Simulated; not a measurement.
# TaSi10O24 at 2 levels of theory: results, times and hardware

The system is a supercell of composition TaSi10O24 with a charge of −2 per cell. A run at the HSE06 level (35 atoms, 1×1×1 shifted k mesh) finished in 10 s, on one NVIDIA H100 GPU and 4 threads of an AMD EPYC 7R13 (Zen 3).

Cell: 35 atoms, edges of 9.902, 9.902 and 5.443 Å, angles of 90°, 90° and 120°, 13.20 Å³ per atom. Single points with forces, populations and analysis of states, computed with an electronic-structure code. Settings: a 1×1×1 shifted k mesh; spin-polarised; symmetry off.
- r²SCAN (plane waves to 500 eV with PAW): 34 s on 4 threads of an AMD EPYC 7R13 (Zen 3); gap 1.12 eV, largest force 0.564 eV/Å, net moment 1.00 μB
- HSE06 (plane waves to 420 eV with PAW): 10 s on one NVIDIA H100 GPU and 4 threads of an AMD EPYC 7R13 (Zen 3); gap 2.50 eV, largest force 0.829 eV/Å, net moment 1.00 μB

No ratio is drawn from the two times, since the runs differ in hardware and settings. At one k point in this cell, the results of HSE06 may be off. The forces show that the atoms are well away from equilibrium.

The HSE06 run was launched with `dft run in.yaml --threads 4 --pin off --max-ram 42750MiB --runs-dir r --events-out ev --progress --plain --backend cuda --devices 0, --max-vram 37GiB`.

Times are wall-clock times, each measured once on a host shared with other jobs, which makes it rough. Other jobs may have used the GPU too. The times of the program are those of a development build of December 2026. With spin, its times can include a search for a lower state. Gaps lie between the cell's highest filled and lowest empty level on the k mesh. The 1×1×1 mesh is coarse, and a denser one would cost more. The results hold for the settings shown, and need not be converged.
